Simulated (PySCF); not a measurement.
# What revPBE and PBE0 cost for C4H7FO2

C4H7FO2 (SMILES FC1COCOC1) has 14 atoms, and is taken here as neutral and with spin multiplicity 1. A run at the PBE0/def2-TZVP level (259 basis functions) took 26 s in PySCF, on 1 thread of an AMD EPYC.

Neighbour distances: C–F 1.37 Å, C–O 1.39 to 1.40 Å, C–C 1.52 Å, C–H 1.10 to 1.11 Å. Single points, computed with PySCF 2.14.0 (with in-house routines). Settings: density fitting. Each run used 1 thread of an AMD EPYC.
- revPBE (def2-SVPD, 205 functions): 45 s; energy −406.50007 hartree, HOMO–LUMO gap 6.41 eV, dipole 0.71 D
- PBE0 (def2-TZVP, 259 functions; continuum solvent, chloroform): 26 s; energy −406.63494 hartree, HOMO–LUMO gap 9.40 eV, dipole 0.92 D

No cost ratio is given, since the runs differ in settings.

Each time is the wall time of a single run on a host shared with other jobs, which makes it rough. Results belong to these settings; their convergence is not shown here.
